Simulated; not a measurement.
How long does CCSDT(Q) take for WO2?

WO2 has 3 atoms, and is taken here as neutral and with spin multiplicity 1. A run at the CCSDT(Q)/def2-SVP level (60 basis functions) took 57 s, on one NVIDIA H100 GPU and 2 threads of an AMD EPYC 7R13 (Zen 3). Every run below took under five minutes.

Neighbour distances: W–O 1.70 Å. Single points, computed with an electronic-structure code. Settings: def2-SVP (60 functions); unrestricted; core potential.

Method    Energy (hartree)  Correlation energy (hartree)  Wall time  Hardware                                            Notes
PBE       −217.33833        –                             7.5 s      1 thread, AMD EPYC 7R13 (Zen 3)
r²SCAN    −217.39416        –                             19 s       1 thread, AMD EPYC 7R13 (Zen 3)
HF        −215.94862        –                             4.2 s      1 thread, AMD EPYC 7R13 (Zen 3)
B3LYP     −217.44755        –                             6.5 s      1 thread, AMD EPYC 7R13 (Zen 3)
PBE0      −217.24760        –                             7.0 s      1 thread, AMD EPYC 7R13 (Zen 3)
ωB97M-V   −217.27907        –                             26 s       1 thread, AMD EPYC 7R13 (Zen 3)
B2PLYP    −217.11084        –                             13 s       1 thread, AMD EPYC 7R13 (Zen 3)                     6 frozen orbitals
RPA@PBE   −216.72438        −0.84242                      10 s       1 thread, AMD EPYC 7R13 (Zen 3)                     6 frozen orbitals
CCSD(T)   −216.53638        −0.58776                      68 s       1 thread, AMD EPYC 7R13 (Zen 3)                     6 frozen orbitals
CCSDT(Q)  −216.54138        −0.59275                      57 s       1 × NVIDIA H100 + 2 threads, AMD EPYC 7R13 (Zen 3)  6 frozen orbitals

No ratio to PBE is drawn for the higher levels, because of different hardware or searches for a lower state. ⟨S²⟩ of the unrestricted determinant reaches 0.91, against 0.00 for a pure spin state. CCSDT(Q) lies 5.00 millihartree below CCSD(T). The T1 diagnostic reaches 0.084, so coupled cluster is less dependable here than usual.

Neighbour distances: W–O 1.70 Å. Single points, computed with an electronic-structure code. Settings: def2-TZVP (102 functions); no search from other starts; core potential; started from an earlier run. Hardware for each run: 4 threads of an Arm Neoverse V1.

Method  Energy (hartree)  Correlation energy (hartree)  HOMO–LUMO gap (eV)  Wall time  Notes
PBE-D4  −217.53799        –                             1.09                0.60 s
MP2     −217.06070        −0.91819                      –                   0.60 s     2 frozen orbitals

No ratio is drawn from the two times, because of a start from an earlier run.

The CCSDT(Q)/def2-SVP run was launched with:
    dft run in.yaml --threads 2 --pin off --events-out ev --progress --plain --max-ram 24576MiB --backend cuda --devices 0, --max-vram 18GiB

Each time is the wall time of a single run on a host shared with other jobs, which makes it rough. Other jobs may have used the GPU too. The program was a development build of December 2026, and later builds may differ in speed. Unless noted, its times include a search for a lower state from other starts. The results hold for the settings shown, and need not be converged.
